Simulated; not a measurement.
# NaSiH3O: results and run times by method

NaSiH3O has 6 atoms, and is taken here as neutral and with spin multiplicity 1. A run at the CCSD(T)/def2-TZVPP level (147 basis functions) took 21 s, on 2 threads of an Arm Neoverse V2.

Neighbour distances include: Na–Si 2.65 Å, Si–O 1.77 Å, Na–O 2.21 Å, Si–H 1.52 Å. Single points, run with an electronic-structure code. Settings: def2-TZVPP (147 functions). Hardware for each run: 2 threads of an Arm Neoverse V2.

| Method | Energy (hartree) | Correlation energy (hartree) | HOMO–LUMO gap (eV) | Wall time | Notes |
| --- | --- | --- | --- | --- | --- |
| PBE-D4 | −528.53425 | – | – | 1.6 s |  |
| r²SCAN-D4 | −528.78632 | – | – | 3.6 s |  |
| B3LYP-D4 | −528.92631 | – | – | 2.4 s |  |
| PBE0-D4 | −528.57646 | – | 3.33 | 2.0 s |  |
| ωB97M-V | −528.81695 | – | – | 8.0 s |  |
| CCSD(T) | −528.05431 | −0.59238 | – | 21 s | 7 frozen orbitals |

At the same numerical settings on the same kind of machine, r²SCAN-D4 took about 2.3 times as long as PBE-D4, ωB97M-V about 5.2 times and CCSD(T) about 13 times.

The CCSD(T) run was launched with `dft run in.yaml --threads 2 --pin off --events-out ev --progress --plain --max-ram 4352MiB`.

Times are wall-clock times, each measured once on a shared host, where other jobs can slow it. The program was a development build of December 2026, and later builds may differ in speed. Unless noted, its times include a search for a lower state from other starts. The results hold for the settings shown, and need not be converged.
